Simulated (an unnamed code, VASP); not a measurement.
K8Zn7F24 at 3 levels of theory: results, times and hardware

The system is a supercell of composition K8Zn7F24 with a charge of −2 per cell.

Cell: 39 atoms, edges of 8.104 Å, angles of 90°, 13.65 Å³ per atom. Single points with forces and stress, computed with VASP 6.6.1. Settings: plane waves to 520 eV with PAW (F, K_sv, Zn); a 1×1×1 shifted k mesh; no spin polarisation. Each run used 1 MPI rank on an AMD EPYC 7R43 (Zen 3).

Method  Largest force (eV/Å)  Wall time
PBEsol  0.119                 23 min
r²SCAN  0.114                 69 min

No ratio is drawn from the two times, because of possibly different loads on the hosts. The time of r²SCAN includes a first step with PBE, which took 15 min. A busy host probably lengthened the run of r²SCAN.

Another structure of this composition: 39 atoms, edges of 8.105 Å, angles of 90°, 13.65 Å³ per atom. Single point with forces, populations and analysis of states, computed with the unnamed code. Settings: plane waves to 420 eV with PAW; a 1×1×1 shifted k mesh; no spin polarisation; symmetry off. HSE06 result: gap 7.39 eV, largest force 0.026 eV/Å.

The HSE06 run was launched with:
    dft run in.yaml --threads 8 --pin off --max-ram 118750MiB --runs-dir r --events-out ev --progress --plain --backend cuda --devices 0, --max-vram 170GiB

Each time is the wall time of a single run on a shared host, where other jobs can slow it. The unnamed code was a development build of December 2026. Gaps lie between the cell's highest filled and lowest empty level on the k mesh. The 1×1×1 mesh is coarse, and a denser one would cost more. The results hold for the settings shown, and need not be converged.
